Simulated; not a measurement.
# What PBE and CCSD(T) cost for LiMgSiH3

LiMgSiH3 has 6 atoms, and is taken here as neutral and with spin multiplicity 1. A run at the CCSD(T)/def2-TZVPP level (135 basis functions) finished in 12 s, on 2 threads of an Arm Neoverse V2. Every run below took under a minute.

Neighbour distances: Mg–Si 2.55 Å, Li–Si 2.44 Å, Si–H 1.51 Å, Mg–H 1.73 Å. Single points, computed with an electronic-structure code. Settings: def2-TZVPP (135 functions). Hardware for each run: 2 threads of an Arm Neoverse V2.

| Method | Energy (hartree) | Correlation energy (hartree) | HOMO–LUMO gap (eV) | Wall time | Notes |
| --- | --- | --- | --- | --- | --- |
| PBE-D4 | −498.56586 | – | – | 1.2 s |  |
| r²SCAN-D4 | −498.80361 | – | – | 2.9 s |  |
| B3LYP-D4 | −498.92595 | – | – | 1.5 s |  |
| PBE0-D4 | −498.61836 | – | 3.52 | 1.7 s |  |
| ωB97M-V | −498.81034 | – | – | 6.5 s |  |
| CCSD(T) | −498.13649 | −0.43141 | – | 12 s | 6 frozen orbitals |

At the same numerical settings on the same kind of machine, r²SCAN-D4 took about 2.3 times as long as PBE-D4, ωB97M-V about 5.2 times and CCSD(T) about 9.6 times.

The CCSD(T) run was launched with `dft run in.yaml --threads 2 --pin off --events-out ev --progress --plain --max-ram 4352MiB`.

Each time is the wall time of a single run on a shared host, where other jobs can slow it. The program was a development build of December 2026, and later builds may differ in speed. Unless noted, its times include a search for a lower state from other starts. The results hold for the settings shown, and need not be converged.
